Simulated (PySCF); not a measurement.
# The cost of calculations on PrF4

PrF4 has 5 atoms, and is taken here with a charge of −1 and with spin multiplicity 1. A run at the B3LYP level (89 basis functions) needed 3.2 s in PySCF, on 2 threads of an Arm Neoverse V2, building on an earlier run.

Neighbour distances: Pr–F 2.16 Å. Single points with forces, computed with PySCF 2.14.0. Settings: Pr lcecp-1-SVP with ECP48, F def2-SVP (89 functions); density fitting; 2 f electrons in the core, outside the multiplicity; started from an earlier run. Each one ran with 2 threads of an Arm Neoverse V2.

| Method | Energy (hartree) | HOMO–LUMO gap (eV) | Wall time |
| --- | --- | --- | --- |
| revPBE | −432.23479 | 5.70 | 3.4 s |
| B3LYP | −432.34469 | 7.65 | 3.2 s |

No ratio is drawn from the two times, because of a start from an earlier run.

The B3LYP run was launched with `OMP_NUM_THREADS=2 python run.py`.

Times are wall-clock times, each measured once on a shared host, where other jobs can slow it. The results hold for the settings shown, and need not be converged.
